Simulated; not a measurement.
# How long does r²SCAN take for Zn3S4?

The system is a crystal of composition Zn3S4. A run at the r²SCAN level (7 atoms, 8×8×4 k mesh) finished in 8.2 min, on 1 thread of an Arm Neoverse V1. Every run below took under ten minutes.

Cell: 7 atoms, space group C2, edges of 3.870, 3.870 and 10.126 Å, angles of 100°, 100° and 93.9°, 20.90 Å³ per atom. Single points with forces and stress, run with an electronic-structure code. Settings: no spin polarisation. Each one ran with 1 thread of an Arm Neoverse V1.

| Method | Basis | k mesh | Gap (eV) | Pressure (GPa) | Largest force (eV/Å) | Wall time | Notes |
| --- | --- | --- | --- | --- | --- | --- | --- |
| PBE | PAW, 420 eV | 4×4×2 | 1.65 | 0.0 | 0.042 | 7.1 s |  |
| r²SCAN | PAW, 500 eV | 8×8×4 | 2.04 | −2.1 | 0.127 | 8.2 min | also bands on a path, DOS, Bader charges, populations and fields on a grid |

No cost ratio is given, since the runs differ in settings.

The r²SCAN run was launched with `dft run input.yaml --threads 1 --pin off --max-ram 2560MiB --backend cpu --events-out ev --progress --plain --runs-dir out`.

Each time is the wall time of a single run on a shared host, where other jobs can slow it. The program was a development build of December 2026, and later builds may differ in speed. Gaps are read on the k mesh, which can miss the band edges. The results hold for the settings shown, and need not be converged.
